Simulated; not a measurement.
# LiHSO: results and run times by method

LiHSO has 4 atoms, and is taken here as neutral and with spin multiplicity 1. A run at the CCSD(T)/def2-TZVPP level (106 basis functions) took 2.5 s, on 2 threads of an Arm Neoverse V2.

Neighbour distances: S–O 1.61 Å, Li–S 2.23 Å, Li–O 1.71 Å, S–H 1.36 Å. Single points, computed with an electronic-structure code. Settings: def2-TZVPP (106 functions). Hardware for each run: 2 threads of an Arm Neoverse V2.
- PBE-D4: 0.55 s; energy −481.33380 hartree
- r²SCAN-D4: 1.4 s; energy −481.53207 hartree
- B3LYP-D4: 0.75 s; energy −481.63045 hartree
- PBE0-D4: 0.70 s; energy −481.36288 hartree, HOMO–LUMO gap 4.38 eV
- ωB97M-V: 2.3 s; energy −481.54956 hartree
- CCSD(T) (6 frozen orbitals): 2.5 s; energy −480.98004 hartree, correlation energy −0.50176 hartree

At the same numerical settings on the same kind of machine, ωB97M-V took about 1.7 times as long as r²SCAN-D4, and CCSD(T) about 1.9 times. No ratio to r²SCAN-D4 is drawn for B3LYP-D4 or PBE0-D4, because of a very short run.

The CCSD(T) run was launched with `dft run in.yaml --threads 2 --pin off --events-out ev --progress --plain --max-ram 4352MiB`.

Each time is the wall time of a single run on a shared host, where other jobs can slow it. The times of the program are those of a development build of December 2026. Unless noted, its times include a search for a lower state from other starts. Results belong to these settings; their convergence is not shown here.
